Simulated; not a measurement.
# What PBE0 and CCSD(T) cost for C2H6Sn2

C2H6Sn2 has 10 atoms, and is taken here as neutral and with spin multiplicity 1. A run at the CCSD(T)/def2-SVP level (110 basis functions) needed 25 s, on 2 threads of an Intel Xeon at 2.7 GHz. Every run below took under a minute.

Neighbour distances include: Sn–Sn 2.64 Å, Sn–C 2.23 Å, C–C 1.53 Å, Sn–H 1.98 to 2.00 Å. Single points, run with an electronic-structure code. Settings: core potential. Hardware for each run: 2 threads of an Intel Xeon at 2.7 GHz.
- PBE0 (def2-TZVPD, 240 functions; also forces): 14 s; energy −508.34534 hartree, HOMO–LUMO gap 2.64 eV, dipole 1.31 D
- MP2 (def2-TZVPP, 246 functions; 10 frozen orbitals): 16 s; energy −506.92282 hartree, correlation energy −1.00448 hartree
- CCSD(T) (def2-SVP, 110 functions; 10 frozen orbitals): 25 s; energy −506.39477 hartree, correlation energy −0.57780 hartree

No ratio to PBE0/def2-TZVPD is drawn for MP2/def2-TZVPP or CCSD(T)/def2-SVP, since the runs differ in settings.

The CCSD(T)/def2-SVP run was launched with `dft run input.yaml --threads 2 --pin off --max-ram 4350MiB --events-out events.jsonl --progress --plain --runs-dir runs`.

Each time is the wall time of a single run on a shared host, where other jobs can slow it. The program was a development build of December 2026, and later builds may differ in speed. Unless noted, its times include a search for a lower state from other starts. Results belong to these settings; their convergence is not shown here.
